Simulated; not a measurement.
What HF and r²SCAN cost for C2HSe

C2HSe (SMILES [C+]#[Se]#C) has 4 atoms, and is taken here with a charge of +1 and with spin multiplicity 1. A run at the r²SCAN-D4/def2-SVP level (65 basis functions) took 1.3 s, on 1 thread of an Arm Neoverse V2.

Neighbour distances: C–Se 1.69 to 1.77 Å, C–H 1.10 Å. Single points, run with an electronic-structure code. Each one ran with 1 thread of an Arm Neoverse V2.

Method     Basis                    Energy (hartree)  Wall time  Notes
r²SCAN-D4  def2-SVP (65 functions)  −2477.29142       1.3 s      no search from other starts
HF         STO-3G (29 functions)    −2448.31956       0.18 s

No cost ratio is given, since the runs differ in settings.

The r²SCAN-D4/def2-SVP run was launched with:
    dft run input.yaml --threads 1 --pin off --max-ram 2610MiB --events-out events.jsonl --progress --plain --runs-dir runs

Each time is the wall time of a single run on a host shared with other jobs, which makes it rough. The times of the program are those of a development build of December 2026. Unless noted, its times include a search for a lower state from other starts. Results belong to these settings; their convergence is not shown here.
